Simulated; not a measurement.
# How long does r²SCAN take for CH2MgNNa?

CH2MgNNa has 6 atoms, and is taken here as neutral and with spin multiplicity 1. A run at the r²SCAN-D4/def2-SVP level (71 basis functions) needed 2.4 s, on 1 thread of an Arm Neoverse V2.

Neighbour distances include: Na–Mg 2.69 Å, Mg–N 2.05 Å, Mg–C 2.66 Å, C–N 1.22 Å. Single points, computed with an electronic-structure code. Hardware for each run: 1 thread of an Arm Neoverse V2.
- r²SCAN-D4 (def2-SVP, 71 functions; no search from other starts): 2.4 s; energy −456.07220 hartree
- HF (STO-3G, 30 functions): 0.12 s; energy −449.09015 hartree

No ratio is drawn from the two times, since the runs differ in settings.

The r²SCAN-D4/def2-SVP run was launched with `dft run input.yaml --threads 1 --pin off --max-ram 2610MiB --events-out events.jsonl --progress --plain --runs-dir runs`.

Each time is the wall time of a single run on a host shared with other jobs, which makes it rough. The program was a development build of December 2026, and later builds may differ in speed. Unless noted, its times include a search for a lower state from other starts. Results belong to these settings; their convergence is not shown here.
